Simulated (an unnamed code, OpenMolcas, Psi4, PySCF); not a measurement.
# How long does CCSD(T) take for CH3BClFO?

CH3BClFO (SMILES OC(F)BCl) has 8 atoms, and is taken here as neutral and with spin multiplicity 1. A run at the CCSD(T)/def2-TZVPP level (208 basis functions) needed 2.2 min in the unnamed code, on 2 threads of an Arm Neoverse V2.

Neighbour distances include: B–Cl 1.73 Å, C–F 1.40 Å, C–O 1.38 Å, B–C 1.59 Å. Single points, computed with the unnamed code. Hardware for each run: 2 threads of an Arm Neoverse V2.

| Method | Basis | Energy (hartree) | Correlation energy (hartree) | HOMO–LUMO gap (eV) | Dipole (D) | Wall time | Notes |
| --- | --- | --- | --- | --- | --- | --- | --- |
| LDA | def2-TZVPP (208 functions) | −696.86083 | – | 4.08 | – | 1.4 s |  |
| revPBE-D4 | def2-TZVPP (208 functions) | −700.01927 | – | 4.35 | – | 2.2 s |  |
| B97M-V | def2-TZVPP (208 functions) | −699.99541 | – | 5.05 | – | 11 s |  |
| r²SCAN-D4 | def2-TZVPP (208 functions) | −700.01680 | – | 4.93 | 1.78 | 6.0 s | also forces |
| BHLYP-D4 | def2-TZVPP (208 functions) | −700.06149 | – | 9.30 | – | 3.5 s |  |
| HSE06-D4 | def2-TZVPP (208 functions) | −699.74101 | – | 5.98 | – | 3.3 s |  |
| PBE0-D4 | def2-TZVPP (208 functions) | −699.76030 | – | 6.78 | – | 3.3 s |  |
| B2PLYP | def2-TZVPP (208 functions) | −699.87374 | – | – | – | 5.5 s | 9 frozen orbitals |
| MP2 | def2-QZVPP (388 functions) | −699.27986 | −1.01751 | – | – | 23 s | 9 frozen orbitals |
| RPA@PBE | def2-TZVPP (208 functions) | −699.66565 | −1.48675 | – | – | 5.5 s | 9 frozen orbitals |
| CCSD(T) | def2-TZVPP (208 functions) | −699.24632 | −1.00713 | – | – | 2.2 min | 9 frozen orbitals |

On like hardware and at like settings, B2PLYP/def2-TZVPP took about 3.9 times as long as LDA/def2-TZVPP, RPA@PBE/def2-TZVPP about 3.9 times and CCSD(T)/def2-TZVPP about 93 times. No ratio to LDA/def2-TZVPP is drawn for r²SCAN-D4/def2-TZVPP or MP2/def2-QZVPP, since the runs differ in settings.

Neighbour distances include: B–Cl 1.73 Å, C–F 1.40 Å, C–O 1.38 Å, B–C 1.59 Å. Single points, computed with Psi4 1.11. Settings: def2-SVP (89 functions).

| Method | Energy (hartree) | Correlation energy (hartree) | HOMO–LUMO gap (eV) | Dipole (D) | Hardware | Notes |
| --- | --- | --- | --- | --- | --- | --- |
| BLYP | −699.65447 | – | 4.37 | 1.86 | 1 thread, Intel Xeon 6975P-C (Granite Rapids) |  |
| TPSS | −699.76801 | – | 4.64 | 1.86 | 1 thread, Intel Xeon 6975P-C (Granite Rapids) |  |
| HF | −697.79289 | – | 14.30 | 1.96 | 1 thread, Intel Xeon Platinum 8259CL (Cascade Lake) | also forces |
| BHLYP | −699.60805 | – | 9.38 | 1.91 | 1 thread, Intel Xeon 6975P-C (Granite Rapids) |  |
| DSD-PBEP86 | −698.92792 | – | – | – | 1 thread, AMD EPYC 7R43 (Zen 3) | 9 frozen orbitals; density fitting for correlation |
| MP2 | −698.50810 | −0.71522 | – | – | 1 thread, Intel Xeon Platinum 8259CL (Cascade Lake) | 9 frozen orbitals |
| MP3 | −698.53767 | −0.74479 | – | – | 1 thread, AMD EPYC 7R43 (Zen 3) | 9 frozen orbitals |
| CCSD(T) | −698.56486 | −0.77197 | – | – | 1 thread, Intel Xeon 6975P-C (Granite Rapids) | 9 frozen orbitals |

MP2 gives 93 % of the correlation energy of CCSD(T).

The geometry is the same as just above. Single points, run with PySCF 2.14.0. Each run used 1 thread of an Arm Neoverse V2.

| Method | Basis | Energy (hartree) | Correlation energy (hartree) | HOMO–LUMO gap (eV) | Dipole (D) | Notes |
| --- | --- | --- | --- | --- | --- | --- |
| SVWN5 | 6-31G* (80 functions) | −696.70398 | – | 4.06 | 1.89 | also forces |
| B3LYP | 6-31G* (80 functions) | −700.02797 | – | 6.41 | 1.80 | also forces |
| CCSD | 6-31+G* (100 functions) | −698.82759 | −0.72025 | – | – | 9 frozen orbitals |

The geometry is the same as just above. Single points, run with OpenMolcas 26.06. Settings: def2-SVP (89 functions). Each one ran with 1 thread of an AMD EPYC 7R43 (Zen 3).

| Method | Energy (hartree) | Correlation energy (hartree) | HOMO–LUMO gap (eV) | Dipole (D) | Notes |
| --- | --- | --- | --- | --- | --- |
| PBE | −699.26234 | – | 4.27 | 1.88 | also forces |
| r²SCAN | −699.56776 | – | 4.98 | 1.89 | also forces |
| HF | −697.79289 | – | 14.30 | 1.96 | also forces |
| PBE0 | −699.31268 | – | 6.82 | 1.90 | also forces |
| B2PLYP | −699.35686 | – | – | – | 9 frozen orbitals |
| MP2 | −698.50810 | −0.71522 | – | – | 9 frozen orbitals |
| CCSD(T) | −698.56486 | −0.77197 | – | – | 9 frozen orbitals |

MP2 gives 93 % of the correlation energy of CCSD(T).

The CCSD(T)/def2-TZVPP run was launched with `dft run in.yaml --threads 2 --pin off --events-out ev --progress --plain --max-ram 4352MiB`.

Times are wall-clock times, each measured once on a host shared with other jobs, which makes it rough. The unnamed code was a development build of December 2026, and later builds may differ in speed. Unless noted, its times include a search for a lower state from other starts. Results belong to these settings; their convergence is not shown here.
